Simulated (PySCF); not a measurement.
The cost of calculations on C4H6Br2

C4H6Br2 (SMILES CC(Br)=C(C)Br) has 12 atoms, and is taken here as neutral and with spin multiplicity 1. An NMR calculation at the PBE0/pcSseg-1 level (180 basis functions) needed 18 s in PySCF, on 1 thread of an Intel Xeon 6975P-C (Granite Rapids). Every run below took under a minute.

Neighbour distances: C–Br 1.92 Å, C–C 1.33 to 1.49 Å, C–H 1.09 Å. NMR calculations, run with PySCF 2.14.0 (with in-house routines). Settings: pcSseg-1 (180 functions); density fitting. Hardware for each run: 1 thread of an Intel Xeon 6975P-C (Granite Rapids).

Method     Mean C shielding (ppm)  Mean H shielding (ppm)  HOMO–LUMO gap (eV)  Wall time  Notes
CAM-B3LYP  98.7                    29.27                   8.61                23 s       continuum solvent, cyclohexane
PBE0       102.1                   29.16                   6.14                18 s       also field gradients

No cost ratio is given, since the runs differ in settings.

Each time is the wall time of a single run on a host shared with other jobs, which makes it rough. Results belong to these settings; their convergence is not shown here.
